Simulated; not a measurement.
# Pb24O47 at 2 levels of theory: results, times and hardware

The system is a supercell of composition Pb24O47. A run at the HSE06 level (71 atoms, 1×1×1 shifted k mesh) finished in 31 s, on one NVIDIA GB300 GPU and 8 threads of an Arm Neoverse V2.

Cell: 71 atoms, edges of 9.994, 9.994 and 10.229 Å, angles of 90°, 14.39 Å³ per atom. Single point with forces, populations and analysis of states, run with an electronic-structure code. Settings: plane waves to 420 eV with PAW; a 1×1×1 shifted k mesh; no spin polarisation; symmetry off. HSE06 took 31 s on one NVIDIA GB300 GPU and 8 threads of an Arm Neoverse V2. Result: gap 1.68 eV, largest force 0.242 eV/Å.

At one k point in this cell, the results of HSE06 may be off.

Starting cell: 71 atoms, edges of 9.994, 9.994 and 10.229 Å, angles of 90°, 14.39 Å³ per atom. Its atoms' positions may differ from those above. Relaxation of the atoms, computed with an electronic-structure code. Further output: populations. Settings: plane waves to 420 eV with PAW; a 1×1×1 shifted k mesh; no spin polarisation; symmetry off. PBEsol took 8.7 s on one NVIDIA GB300 GPU and 8 threads of an Arm Neoverse V2. Result: gap 1.21 eV.

The HSE06 run was launched with `dft run in.yaml --threads 8 --pin off --max-ram 118750MiB --runs-dir r --events-out ev --progress --plain --backend cuda --devices 0,`.

Times are wall-clock times, each measured once on a shared host, where other jobs can slow it. Other jobs may have used the GPU too. The program was a development build of December 2026, and later builds may differ in speed. Gaps lie between the cell's highest filled and lowest empty level on the k mesh. Results belong to these settings; their convergence is not shown here.
